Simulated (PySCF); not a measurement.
What M06-L and ωB97X cost for C4H7O2

C4H7O2 (SMILES CC(=O)CC[O-]) has 13 atoms, and is taken here with a charge of −1 and with spin multiplicity 1. A run at the ωB97X-D3(BJ)/ma-def2-TZVP level (252 basis functions) needed 13 s in PySCF, on 1 thread of an Intel Xeon Platinum 8559C (Emerald Rapids). Every run below took under a minute.

Neighbour distances: C–O 1.23 to 1.32 Å, C–C 1.49 to 1.61 Å, C–H 1.10 to 1.14 Å. Single points, computed with PySCF 2.14.0 (with in-house routines). Settings: ma-def2-TZVP (252 functions); density fitting. Each one ran with 1 thread of an Intel Xeon Platinum 8559C (Emerald Rapids).

Method        Energy (hartree)  HOMO–LUMO gap (eV)  Wall time  Notes
M06-L         −307.16566        2.40                41 s
ωB97X-D3(BJ)  −307.40646        8.87                13 s       continuum solvent, dichloromethane

No ratio is drawn from the two times, since the runs differ in settings. The highest filled level lies above zero in at least one run, where the extra charge is then held only by the finite basis.

Times are wall-clock times, each measured once on a shared host, where other jobs can slow it. The results hold for the settings shown, and need not be converged.
